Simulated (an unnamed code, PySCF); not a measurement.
# What r²SCAN cost for C6H7BN2

C6H7BN2 (SMILES C#CC#CC1CNBN1) has 16 atoms, and is taken here as neutral and with spin multiplicity 1. An NMR calculation at the B97-2/pcSseg-1 level (188 basis functions) finished in PySCF, on 1 thread of an Arm Neoverse V2.

Neighbour distances include: C–N 1.45 Å, C–C 1.20 to 1.55 Å, B–N 1.40 Å, N–H 1.00 Å. Single points, computed with the unnamed code. Hardware for each run: 4 threads of an Arm Neoverse V1.
- r²SCAN-D4 (def2-SVP, 161 functions; no search from other starts): 2.3 s; energy −366.64807 hartree
- HF (STO-3G, 52 functions): 0.24 s; energy −360.29233 hartree

No ratio is drawn from the two times, since the runs differ in settings.

Another geometry was used too. Neighbour distances include: C–N 1.45 Å, C–C 1.22 to 1.57 Å, B–N 1.41 to 1.42 Å, N–H 1.01 Å. NMR calculation, run with PySCF 2.14.0 (with in-house routines). Settings: pcSseg-1 (188 functions); density fitting; B97-2. Result: mean C shielding 118.2 ppm, mean H shielding 28.19 ppm, HOMO–LUMO gap 5.38 eV.

The r²SCAN-D4/def2-SVP run was launched with `dft run input.yaml --threads 4 --pin off --max-ram 7830MiB --events-out events.jsonl --progress --plain --runs-dir runs`.

Each time is the wall time of a single run on a host shared with other jobs, which makes it rough. The unnamed code was a development build of December 2026, and later builds may differ in speed. Unless noted, its times include a search for a lower state from other starts. The results hold for the settings shown, and need not be converged.
